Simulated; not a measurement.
# How long does r²SCAN take for Ge12Sb12Te30?

The system is a slab of composition Ge12Sb12Te30. A run at the r²SCAN level (54 atoms, 4×2×1 k mesh) finished in 3.9 min, on 8 threads of an Intel Xeon 6975P-C (Granite Rapids).

Cell: 54 atoms, edges of 7.317, 17.426 and 28.376 Å, angles of 90°, 90° and 102.1°. Single points with forces, computed with an electronic-structure code. Settings: no spin polarisation. Each run used 8 threads of an Intel Xeon 6975P-C (Granite Rapids).
- PBEsol (plane waves to 420 eV with PAW (an earlier set); 2×2×1 mesh): 61 s; gap 0.65 eV, largest force 0.059 eV/Å
- r²SCAN (plane waves to 500 eV with PAW (an earlier set); 4×2×1 mesh): 3.9 min; gap 0.72 eV, largest force 0.221 eV/Å

No ratio is drawn from the two times, since the runs differ in settings.

The r²SCAN run was launched with `dft run input.yaml --threads 8 --pin off --max-ram 18432MiB --backend cpu --events-out ev --progress --plain --runs-dir out`.

Each time is the wall time of a single run on a host shared with other jobs, which makes it rough. The program was a development build of December 2026, and later builds may differ in speed. Gaps lie between the cell's highest filled and lowest empty level on the k mesh. The results hold for the settings shown, and need not be converged.
